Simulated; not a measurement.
# Timings for RbLi2Be2F7: PBE and r²SCAN

The system is a periodic cell of composition RbLi2Be2F7. A run at the r²SCAN level (48 atoms, 2×5×3 k mesh) needed 6.4 min, on 1 thread of an Arm Neoverse V1.

Cell: 48 atoms, space group P2_1/c, edges of 12.586, 5.025 and 10.196 Å, angles of 90°, 90.2° and 90°, 13.43 Å³ per atom. Single points with forces, stress, populations and field gradients, run with an electronic-structure code. Settings: a 2×5×3 k mesh; no spin polarisation. Each one ran with 1 thread of an Arm Neoverse V1.
- PBE (plane waves to 420 eV with PAW): 3.4 min; gap 7.22 eV, pressure −0.1 GPa, largest force 0.077 eV/Å
- r²SCAN (plane waves to 500 eV with PAW; also fields on a grid): 6.4 min; gap 7.99 eV, pressure −2.8 GPa, largest force 0.184 eV/Å

No ratio is drawn from the two times, since the runs differ in settings.

The r²SCAN run was launched with `dft run input.yaml --threads 1 --pin off --max-ram 3072MiB --backend cpu --events-out ev --progress --plain --runs-dir out`.

Each time is the wall time of a single run on a shared host, where other jobs can slow it. The times of the program are those of a development build of December 2026. Gaps are read on the k mesh, which can miss the band edges. Results belong to these settings; their convergence is not shown here.
